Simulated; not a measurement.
# C3H13AlO4Zr: results and run times by method

C3H13AlO4Zr has 22 atoms, and is taken here as neutral and with spin multiplicity 1. A run at the CCSD(T)/def2-TZVPP level finished in 68 s, on one NVIDIA H100 GPU and 4 threads of an AMD EPYC 7R13 (Zen 3). Every run below took under five minutes.

Neighbour distances include: Zr–Al 3.19 Å, Zr–O 1.92 to 2.11 Å, Zr–C 2.65 Å, Al–O 1.88 Å. Single points, computed with an electronic-structure code. Settings: def2-TZVPP; core potential. Each one ran with one NVIDIA H100 GPU and 4 threads of an AMD EPYC 7R13 (Zen 3).

| Method | Energy (hartree) | Dipole (D) | Wall time | Notes |
| --- | --- | --- | --- | --- |
| PBE-D4 | −712.44182 | 4.00 | 2.4 s | also forces |
| r²SCAN-D4 | −712.83314 | 4.03 | 2.4 s | also forces |
| B3LYP-D4 | −713.12931 | 4.03 | 2.3 s | also forces |
| PBE0-D4 | −712.45760 | 3.96 | 2.4 s | also forces |
| ωB97M-V | −712.78213 | 4.00 | 5.3 s | also forces |
| PBE-QIDH | −712.24954 | – | 3.1 s |  |
| MP2 | −711.55358 | – | 2.2 s |  |
| CCSD(T) | −711.67955 | – | 68 s |  |

No ratio to PBE-D4 is drawn for the higher levels, because of different settings or a GPU on a shared host.

Times are wall-clock times, each measured once on a host shared with other jobs, which makes it rough. Other jobs may have used the GPU too. The times of the program are those of a development build of December 2026. Unless noted, its times include a search for a lower state from other starts. The results hold for the settings shown, and need not be converged.
